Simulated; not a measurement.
Timings for GeH2O2: PBE, MP2 and more

GeH2O2 has 5 atoms, and is taken here with a charge of −1 and with spin multiplicity 2. A run at the MP2/def2-TZVPP level (138 basis functions) finished in 3.3 s, on 1 thread of an Arm Neoverse V2. Every run below took under a minute.

Neighbour distances: Ge–O 1.89 to 1.91 Å, O–H 0.97 Å. Single points, run with an electronic-structure code. Settings: def2-TZVPP (138 functions); unrestricted. Each one ran with 1 thread of an Arm Neoverse V2.

Method   Energy (hartree)  Correlation energy (hartree)  Wall time  Notes
PBE      −2228.30533       –                             3.9 s
HF       −2226.35715       –                             2.9 s
B3LYP    −2228.82462       –                             4.5 s
ωB97M-V  −2228.61461       –                             17 s
MP2      −2227.08675       −0.72958                      3.3 s      11 frozen orbitals

No ratio to PBE is drawn for B3LYP, ωB97M-V or MP2, because of searches for a lower state.

The MP2 run was launched with:
    dft run job.yaml --threads 1 --pin off --max-ram 3480MiB --events-out events.jsonl --progress --plain --runs-dir runs

Each time is the wall time of a single run on a shared host, where other jobs can slow it. The program was a development build of December 2026, and later builds may differ in speed. Unless noted, its times include a search for a lower state from other starts. Results belong to these settings; their convergence is not shown here.
